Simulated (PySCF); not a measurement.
# OsO3Cl: results and run times by method

OsO3Cl has 5 atoms, and is taken here with a charge of +1 and with spin multiplicity 1. A run at the PBE0 level (92 basis functions) took 3.2 s in PySCF, on 2 threads of an Arm Neoverse V1, building on an earlier run. Every run below took under ten seconds.

Neighbour distances: Os–O 1.67 to 1.81 Å, O–Cl 1.65 Å. Single points with forces, computed with PySCF 2.14.0. Settings: Os def2-SVP with ECP60, O def2-SVP, Cl def2-SVP (92 functions); density fitting; started from an earlier run. Hardware for each run: 2 threads of an Arm Neoverse V1.
- BLYP: 3.7 s; energy −775.85543 hartree, HOMO–LUMO gap 1.51 eV
- HF: 1.9 s; energy −773.07366 hartree, HOMO–LUMO gap 10.40 eV
- CAM-B3LYP: 4.4 s; energy −775.69308 hartree, HOMO–LUMO gap 6.23 eV
- PBE0: 3.2 s; energy −775.41412 hartree, HOMO–LUMO gap 3.76 eV

No ratio to BLYP is drawn for CAM-B3LYP or PBE0, because of a start from an earlier run.

The PBE0 run was launched with `OMP_NUM_THREADS=2 python run.py`.

Times are wall-clock times, each measured once on a shared host, where other jobs can slow it. Results belong to these settings; their convergence is not shown here.
